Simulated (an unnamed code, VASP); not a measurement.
How long does HSE06 take for Li63GaO32?

The system is a supercell of composition Li63GaO32 with a charge of +2 per cell. A run at the HSE06 level (96 atoms, 1×1×1 shifted k mesh) finished in 3.3 min in the unnamed code, on 7 threads of an Arm Neoverse V2.

Cell: 96 atoms, edges of 9.160 Å, angles of 90°, 8.01 Å³ per atom. Single point with forces, populations and analysis of states, run with the unnamed code. Settings: plane waves to 420 eV with PAW; a 1×1×1 shifted k mesh; no spin polarisation; symmetry off. HSE06 took 3.3 min on 7 threads of an Arm Neoverse V2. Result: gap 6.21 eV, largest force 0.245 eV/Å.

The cell is the same as above. Single point with forces, stress and fields on a grid, computed with VASP 6.6.1. Settings: plane waves to 650 eV with PAW (Ga_d, Li_sv, O); a 1×1×1 shifted k mesh; no spin polarisation; symmetry off; PBEsol. Result: largest force 0.031 eV/Å.

The HSE06 run was launched with:
    dft run in.yaml --threads 7 --pin off --max-ram 13300MiB --runs-dir r --events-out ev --progress --plain

Each time is the wall time of a single run on a shared host, where other jobs can slow it. The times of the unnamed code are those of a development build of December 2026. Gaps lie between the cell's highest filled and lowest empty level on the k mesh. The results hold for the settings shown, and need not be converged.
